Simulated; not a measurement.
# How long does r²SCAN take for Ge5Si3?

The system is a crystal of composition Ge5Si3. A relaxation of cell and atoms at the r²SCAN level (16 atoms, 5×5×6 k mesh) needed 5.6 min, on 8 threads of an Arm Neoverse N1.

Starting cell: 16 atoms, space group C2, edges of 7.850, 7.850 and 6.482 Å, angles of 90°, 90° and 120°, 21.62 Å³ per atom. Relaxation of cell and atoms, run with an electronic-structure code. Settings: plane waves to 500 eV with PAW; a 5×5×6 k mesh; no spin polarisation. r²SCAN took 5.6 min on 8 threads of an Arm Neoverse N1. Result: relaxed volume 21.68 Å³/atom, gap 0.40 eV.

Starting cell: 16 atoms, space group C2, edges of 7.843, 7.844 and 6.480 Å, angles of 90°, 90° and 120°, 21.58 Å³ per atom. Relaxation of cell and atoms, computed with an electronic-structure code. Settings: plane waves to 420 eV with PAW; a 5×5×6 k mesh; no spin polarisation. PBEsol took 3.4 min on 8 threads of an Arm Neoverse N1. Result: relaxed volume 21.62 Å³/atom, gap 0.10 eV.

The r²SCAN run was launched with `dft run input.yaml --threads 8 --pin off --max-ram 12288MiB --backend cpu --events-out ev --progress --plain --runs-dir out`.

Each time is the wall time of a single run on a host shared with other jobs, which makes it rough. The times of the program are those of a development build of December 2026. Gaps are read on the k mesh, which can miss the band edges. Results belong to these settings; their convergence is not shown here.
